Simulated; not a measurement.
# What BLYP and CCSD(T) cost for ZrH2O2F2

ZrH2O2F2 (SMILES [OH][Zr]([OH])([F])[F]) has 7 atoms, and is taken here as neutral and with spin multiplicity 1. A run at the CCSD(T)/def2-TZVPP level (208 basis functions) took 2.5 min, on 4 threads of an Arm Neoverse V1. Every run below took under five minutes.

Neighbour distances: Zr–F 1.91 Å, Zr–O 1.91 Å, O–H 0.95 Å. Single points, run with an electronic-structure code. Settings: core potential. Hardware for each run: 4 threads of an Arm Neoverse V1.

| Method | Basis | Energy (hartree) | Correlation energy (hartree) | HOMO–LUMO gap (eV) | Dipole (D) | Wall time | Notes |
| --- | --- | --- | --- | --- | --- | --- | --- |
| BLYP-D4 | def2-TZVPP (208 functions) | −398.82733 | – | 6.70 | – | 1.9 s |  |
| revPBE-D4 | def2-TZVPP (208 functions) | −398.80315 | – | 6.79 | – | 1.6 s |  |
| B97M-V | def2-TZVPP (208 functions) | −398.76165 | – | 7.38 | – | 8.0 s |  |
| r²SCAN-D4 | def2-TZVPP (208 functions) | −398.74683 | – | 7.50 | 3.34 | 3.8 s | also forces |
| CAM-B3LYP-D4 | def2-TZVPP (208 functions) | −398.75346 | – | 11.26 | – | 2.5 s |  |
| HSE06-D4 | def2-TZVPP (208 functions) | −398.49280 | – | 8.48 | – | 2.5 s |  |
| PBE0-D4 | def2-TZVPP (208 functions) | −398.50892 | – | 9.22 | – | 2.0 s |  |
| B2PLYP | def2-TZVPP (208 functions) | −398.59384 | – | – | – | 4.0 s | 4 frozen orbitals |
| MP2 | def2-QZVPP (369 functions) | −398.27634 | −1.47568 | – | – | 10 s | 4 frozen orbitals |
| RPA@PBE | def2-TZVPP (208 functions) | −398.67270 | −1.98093 | – | – | 4.5 s | 4 frozen orbitals |
| CCSD(T) | def2-TZVPP (208 functions) | −398.15579 | −1.37624 | – | – | 2.5 min | 4 frozen orbitals |

At the same numerical settings on the same kind of machine, B2PLYP/def2-TZVPP took about 2.2 times as long as BLYP-D4/def2-TZVPP, RPA@PBE/def2-TZVPP about 2.4 times and CCSD(T)/def2-TZVPP about 80 times. No ratio to BLYP-D4/def2-TZVPP is drawn for r²SCAN-D4/def2-TZVPP or MP2/def2-QZVPP, since the runs differ in settings.

The CCSD(T)/def2-TZVPP run was launched with `dft run in.yaml --threads 4 --pin off --events-out ev --progress --plain --max-ram 10444MiB`.

Times are wall-clock times, each measured once on a host shared with other jobs, which makes it rough. The times of the program are those of a development build of December 2026. Unless noted, its times include a search for a lower state from other starts. Results belong to these settings; their convergence is not shown here.
